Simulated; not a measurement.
GeSi2HF: results and run times by method

GeSi2HF has 5 atoms, and is taken here with a charge of +1 and with spin multiplicity 2. A run at the r²SCAN-D4/def2-SVP level (87 basis functions) took 4.8 s, on 2 threads of an Intel Xeon at 2.7 GHz. Every run below took under ten seconds.

Neighbour distances include: Ge–Si 2.57 Å, Ge–F 2.13 Å, Si–Si 2.29 Å, Si–F 2.08 Å. Single points, computed with an electronic-structure code. Settings: unrestricted. Each one ran with 2 threads of an Intel Xeon at 2.7 GHz.

Method     Basis                    Energy (hartree)  Wall time  Notes
r²SCAN-D4  def2-SVP (87 functions)  −2755.42802       4.8 s      no search from other starts
HF         STO-3G (42 functions)    −2721.24106       4.2 s

No ratio is drawn from the two times, since the runs differ in settings. ⟨S²⟩ of the unrestricted determinant reaches 0.92, against 0.75 for a pure spin state.

The r²SCAN-D4/def2-SVP run was launched with:
    dft run input.yaml --threads 2 --pin off --max-ram 4350MiB --events-out events.jsonl --progress --plain --runs-dir runs

Each time is the wall time of a single run on a shared host, where other jobs can slow it. The times of the program are those of a development build of December 2026. Unless noted, its times include a search for a lower state from other starts. Results belong to these settings; their convergence is not shown here.
